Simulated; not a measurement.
How long does CCSD(T) take for CH5ClMoN2O?

CH5ClMoN2O (SMILES C[N]=[Mo]([NH2])(=[O])[Cl]) has 11 atoms, and is taken here as neutral and with spin multiplicity 1. A run at the CCSD(T)/def2-TZVPP level (292 basis functions) finished in 6.0 s, on one NVIDIA H100 GPU and 2 threads of an AMD EPYC 7R13 (Zen 3). Every run below took under a minute.

Neighbour distances include: Mo–Cl 2.29 Å, Mo–O 1.68 Å, Mo–N 1.72 to 1.93 Å, C–N 1.42 Å. Single points, computed with an electronic-structure code. Settings: core potential.

Method      Basis                       Energy (hartree)  Correlation energy (hartree)  HOMO–LUMO gap (eV)  Dipole (D)  Wall time  Hardware                                            Notes
LDA         def2-TZVPP (292 functions)  −751.14948        –                             3.78                –           2.3 s      4 threads, Arm Neoverse V1
revPBE-D4   def2-TZVPP (292 functions)  −754.48472        –                             3.82                –           3.9 s      4 threads, Arm Neoverse V1
B97M-V      def2-TZVPP (292 functions)  −754.37740        –                             4.24                –           20 s       4 threads, Arm Neoverse V1
r²SCAN-D4   def2-TZVPP (292 functions)  −754.43217        –                             4.12                3.67        9.5 s      4 threads, Arm Neoverse V1                          also forces
HF          def2-SVP (130 functions)    −751.28651        –                             –                   4.01        3.5 s      2 threads, AMD EPYC 7R13 (Zen 3)                    also forces
HSE06-D4    def2-TZVPP (292 functions)  −754.09060        –                             5.09                –           7.0 s      4 threads, Arm Neoverse V1
PBE0-D4     def2-TZVPP (292 functions)  −754.10998        –                             5.87                –           6.5 s      4 threads, Arm Neoverse V1
r²SCANh-D4  def2-TZVPP (292 functions)  −754.38349        –                             4.90                –           11 s       4 threads, Arm Neoverse V1
PBE-QIDH    def2-TZVPP (292 functions)  −753.93047        –                             –                   –           13 s       4 threads, Arm Neoverse V1                          9 frozen orbitals
MP2         def2-TZVPP (292 functions)  −753.40666        −1.65738                      –                   –           9.5 s      4 threads, Arm Neoverse V1                          9 frozen orbitals
RPA@PBE     def2-TZVPP (292 functions)  −754.06149        −2.40382                      –                   –           12 s       4 threads, Arm Neoverse V1                          9 frozen orbitals
CCSD(T)     def2-TZVPP (292 functions)  −753.44090        −1.69162                      –                   –           6.0 s      1 × NVIDIA H100 + 2 threads, AMD EPYC 7R13 (Zen 3)  9 frozen orbitals

With matching settings and hardware, PBE-QIDH/def2-TZVPP took about 5.4 times as long as LDA/def2-TZVPP, MP2/def2-TZVPP about 4.1 times and RPA@PBE/def2-TZVPP about 5.2 times. No ratio to LDA/def2-TZVPP is drawn for r²SCAN-D4/def2-TZVPP or CCSD(T)/def2-TZVPP, since the runs differ in hardware or settings. MP2/def2-TZVPP gives 98 % of the correlation energy of CCSD(T)/def2-TZVPP.

The CCSD(T)/def2-TZVPP run was launched with:
    dft run in.yaml --threads 2 --pin off --events-out ev --progress --plain --max-ram 22528MiB --backend cuda --devices 0, --max-vram 18GiB

Times are wall-clock times, each measured once on a shared host, where other jobs can slow it. Other jobs may have used the GPU too. The program was a development build of December 2026, and later builds may differ in speed. Unless noted, its times include a search for a lower state from other starts. Results belong to these settings; their convergence is not shown here.
